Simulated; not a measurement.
How long does CCSD(T) take for C4H3B?

C4H3B has 8 atoms, and is taken here as neutral and with spin multiplicity 1. A run at the CCSD(T)/def2-TZVPP level (197 basis functions) took 92 s, on 2 threads of an Arm Neoverse V1.

Neighbour distances: C–C 1.42 to 1.59 Å, B–C 1.37 Å, C–H 1.09 Å, B–H 1.17 Å. Single points, run with an electronic-structure code. Settings: def2-TZVPP (197 functions). Hardware for each run: 2 threads of an Arm Neoverse V1.

Method     Energy (hartree)  Correlation energy (hartree)  HOMO–LUMO gap (eV)  Wall time  Notes
PBE-D4     −178.65203        –                             –                   2.5 s
r²SCAN-D4  −178.77726        –                             –                   6.0 s
B3LYP-D4   −178.90218        –                             –                   3.1 s
PBE0-D4    −178.66543        –                             3.73                3.5 s
ωB97M-V    −178.81793        –                             –                   11 s
CCSD(T)    −178.46832        −0.75270                      –                   92 s       5 frozen orbitals

With matching settings and hardware, r²SCAN-D4 took about 2.4 times as long as PBE-D4, ωB97M-V about 4.2 times and CCSD(T) about 36 times.

The CCSD(T) run was launched with:
    dft run in.yaml --threads 2 --pin off --events-out ev --progress --plain --max-ram 4352MiB

Times are wall-clock times, each measured once on a host shared with other jobs, which makes it rough. The program was a development build of December 2026, and later builds may differ in speed. Unless noted, its times include a search for a lower state from other starts. The results hold for the settings shown, and need not be converged.
